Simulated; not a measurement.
# Timings for YbTl3: PBE and r²SCAN

The system is a crystal of composition YbTl3. A run at the r²SCAN level (4 atoms, 10×10×10 k mesh) needed 79 s, on 1 thread of an Arm Neoverse V1.

Starting cell: 4 atoms, space group I4/mmm, edges of 6.514 Å, angles of 131.9°, 131.9° and 70.4°, 37.54 Å³ per atom. Relaxation of cell and atoms, run with an electronic-structure code. Settings: plane waves to 420 eV with PAW; a 5×5×5 k mesh; no spin polarisation. PBE took 35 s on 1 thread of an Arm Neoverse V1. Result: relaxed volume 29.36 Å³/atom, no gap.

Another cell: 4 atoms, space group I4/mmm, edges of 6.071 Å, angles of 133.5°, 133.5° and 67.9°, 28.97 Å³ per atom. Single point with forces and stress, run with an electronic-structure code. Settings: plane waves to 500 eV with PAW; a 10×10×10 k mesh; no spin polarisation. r²SCAN took 79 s on 1 thread of an Arm Neoverse V1. Result: no gap, pressure −1.7 GPa.

The r²SCAN run was launched with `dft run input.yaml --threads 1 --pin off --max-ram 2560MiB --backend cpu --events-out ev --progress --plain --runs-dir out`.

Each time is the wall time of a single run on a shared host, where other jobs can slow it. The times of the program are those of a development build of December 2026. Results belong to these settings; their convergence is not shown here.
